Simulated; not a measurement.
# C3H4Ca: results and run times by method

C3H4Ca (SMILES [CaH][C]1=CC1) has 8 atoms, and is taken here as neutral and with spin multiplicity 1. A run at the r²SCAN-D4/def2-SVP level (86 basis functions) needed 3.3 s, on 2 threads of an Intel Xeon at 2.5 GHz (Skylake/Cascade Lake). Every run below took under ten seconds.

Neighbour distances: Ca–C 2.22 Å, C–C 1.31 to 1.55 Å, Ca–H 1.77 Å, C–H 1.07 to 1.10 Å. Single points, run with an electronic-structure code. Each one ran with 2 threads of an Intel Xeon at 2.5 GHz (Skylake/Cascade Lake).

| Method | Basis | Energy (hartree) | HOMO–LUMO gap (eV) | Wall time | Notes |
| --- | --- | --- | --- | --- | --- |
| r²SCAN-D4 | def2-SVP (86 functions) | −793.88725 | 3.37 | 3.3 s | no search from other starts |
| HF | STO-3G (32 functions) | −784.26849 | – | 0.45 s |  |

No ratio is drawn from the two times, since the runs differ in settings.

The r²SCAN-D4/def2-SVP run was launched with `dft run input.yaml --threads 2 --pin off --max-ram 4350MiB --events-out events.jsonl --progress --plain --runs-dir runs`.

Times are wall-clock times, each measured once on a host shared with other jobs, which makes it rough. The times of the program are those of a development build of December 2026. Unless noted, its times include a search for a lower state from other starts. The results hold for the settings shown, and need not be converged.
